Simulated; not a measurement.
# What PBE and RPA@PBE cost for WCo2

WCo2 has 3 atoms, and is taken here as neutral and with spin multiplicity 5, which need not be its ground state. A run at the RPA@PBE/def2-TZVP level (130 basis functions) took 8.0 s, on 4 threads of an Arm Neoverse V2, building on an earlier run. Every run below took under a minute.

Neighbour distances: W–Co 2.12 Å, Co–Co 2.56 Å. Single points, run with an electronic-structure code. Settings: def2-TZVP (130 functions); unrestricted; no search from other starts; core potential; started from an earlier run. Each one ran with 4 threads of an Arm Neoverse V2.

| Method | Energy (hartree) | Correlation energy (hartree) | Wall time | Notes |
| --- | --- | --- | --- | --- |
| BLYP-D4 | −2832.71718 | – | 9.0 s |  |
| PBE-D4 | −2832.13411 | – | 8.5 s |  |
| r²SCAN-D4 | −2832.51835 | – | 17 s |  |
| CAM-B3LYP-D4 | −2832.55520 | – | 14 s |  |
| LC-ωPBE | −2832.04376 | – | 56 s |  |
| PBE0-D4 | −2831.99318 | – | 22 s |  |
| B2PLYP | −2831.89350 | – | 51 s | 10 frozen orbitals |
| RPA@PBE | −2830.81815 | −2.55088 | 8.0 s | 10 frozen orbitals |

No ratio to PBE-D4 is drawn for the higher levels, because of a start from an earlier run. ⟨S²⟩ of the unrestricted determinant reaches 7.98, against 6.00 for a pure spin state.

The RPA@PBE run was launched with `dft run in.yaml --threads 4 --pin off --events-out ev --progress --plain --max-ram 3916MiB`.

Each time is the wall time of a single run on a host shared with other jobs, which makes it rough. The times of the program are those of a development build of December 2026. Results belong to these settings; their convergence is not shown here.
